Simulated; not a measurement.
# Timings for C2H5NSi: PBE, CCSD(T) and more

C2H5NSi has 9 atoms, and is taken here as neutral and with spin multiplicity 1. A run at the CCSD(T)/def2-TZVPP level (205 basis functions) finished in 1.7 min, on 2 threads of an Intel Xeon at 2.5 GHz.

Neighbour distances include: Si–N 2.18 Å, Si–C 1.86 Å, C–C 1.32 Å, N–H 1.01 Å. Single points, computed with an electronic-structure code. Settings: def2-TZVPP (205 functions). Hardware for each run: 2 threads of an Intel Xeon at 2.5 GHz.
- PBE-D4: 4.2 s; energy −423.13585 hartree
- r²SCAN-D4: 6.5 s; energy −423.34107 hartree
- B3LYP-D4: 6.0 s; energy −423.48353 hartree
- PBE0-D4: 5.5 s; energy −423.17052 hartree, HOMO–LUMO gap 5.70 eV
- ωB97M-V: 15 s; energy −423.37238 hartree
- CCSD(T) (8 frozen orbitals): 1.7 min; energy −422.71959 hartree, correlation energy −0.71496 hartree

At the same numerical settings on the same kind of machine, r²SCAN-D4 took about 1.6 times as long as PBE-D4, ωB97M-V about 3.6 times and CCSD(T) about 24 times.

The CCSD(T) run was launched with `dft run in.yaml --threads 2 --pin off --events-out ev --progress --plain --max-ram 4352MiB`.

Each time is the wall time of a single run on a shared host, where other jobs can slow it. The program was a development build of December 2026, and later builds may differ in speed. Unless noted, its times include a search for a lower state from other starts. The results hold for the settings shown, and need not be converged.
